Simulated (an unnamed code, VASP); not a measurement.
# TaBi at 2 levels of theory: results, times and hardware

The system is a crystal of composition TaBi. A run at the r²SCAN level (4 atoms, 8×8×5 k mesh) took 15 min in VASP, with 1 MPI rank on an Intel Xeon.

Starting cell: 4 atoms, space group P6_3mc, edges of 3.182, 3.182 and 10.474 Å, angles of 90°, 90° and 120°, 22.96 Å³ per atom. Relaxation of cell and atoms, run with the unnamed code. Further output: fields on a grid. Settings: plane waves to 420 eV with PAW; an 18×18×4 k mesh; no spin polarisation; PBEsol. Result: relaxed volume 22.93 Å³/atom, no gap.

Another cell: 4 atoms, space group P6_3mc, edges of 4.622, 4.622 and 7.451 Å, angles of 90°, 90° and 60°, 34.46 Å³ per atom. Single point with forces and stress, run with VASP 6.6.1. Settings: plane waves to 550 eV with PAW (Bi_d, Ta_pv); an 8×8×5 k mesh; no spin polarisation. r²SCAN took 15 min with 1 MPI rank on an Intel Xeon. Result: no gap, pressure −1.8 GPa, largest force 0.268 eV/Å.

The time of r²SCAN includes a first step with PBE, which took 2.8 min.

Each step of the r²SCAN run was launched with `mpirun -np 1 vasp_std > vasp.out`.

Times are wall-clock times, each measured once on a shared host, where other jobs can slow it. The unnamed code was a development build of December 2026. Results belong to these settings; their convergence is not shown here.
